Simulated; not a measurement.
# LiGa31As32 at 2 levels of theory: results, times and hardware

The system is a supercell of composition LiGa31As32. A run at the HSE06 level (64 atoms, 1×1×1 shifted k mesh) took 64 s, on one NVIDIA GB200 GPU and 8 threads of an Arm Neoverse V2.

Cell: 64 atoms, edges of 11.320 Å, angles of 90°, 22.67 Å³ per atom. Single point with forces, populations and analysis of states, run with an electronic-structure code. Settings: plane waves to 420 eV with PAW; a 1×1×1 shifted k mesh; no spin polarisation; symmetry off. HSE06 took 64 s on one NVIDIA GB200 GPU and 8 threads of an Arm Neoverse V2. Result: largest force 0.089 eV/Å.

At one k point in this cell, the results of HSE06 may be off.

Starting cell: 64 atoms, edges of 11.320 Å, angles of 90°, 22.67 Å³ per atom. Its atoms' positions may differ from those above. Relaxation of the atoms, run with an electronic-structure code. Further output: populations. Settings: plane waves to 420 eV with PAW; a 1×1×1 shifted k mesh; no spin polarisation; symmetry off. PBEsol took 5.1 s on one NVIDIA GB200 GPU and 8 threads of an Arm Neoverse V2. Result: no gap.

The HSE06 run was launched with `dft run in.yaml --threads 8 --pin off --max-ram 118750MiB --runs-dir r --events-out ev --progress --plain --backend cuda --devices 0, --max-vram 170GiB`.

Times are wall-clock times, each measured once on a shared host, where other jobs can slow it. Other jobs may have used the GPU too. The program was a development build of December 2026, and later builds may differ in speed. The 1×1×1 mesh is coarse, and a denser one would cost more. The results hold for the settings shown, and need not be converged.
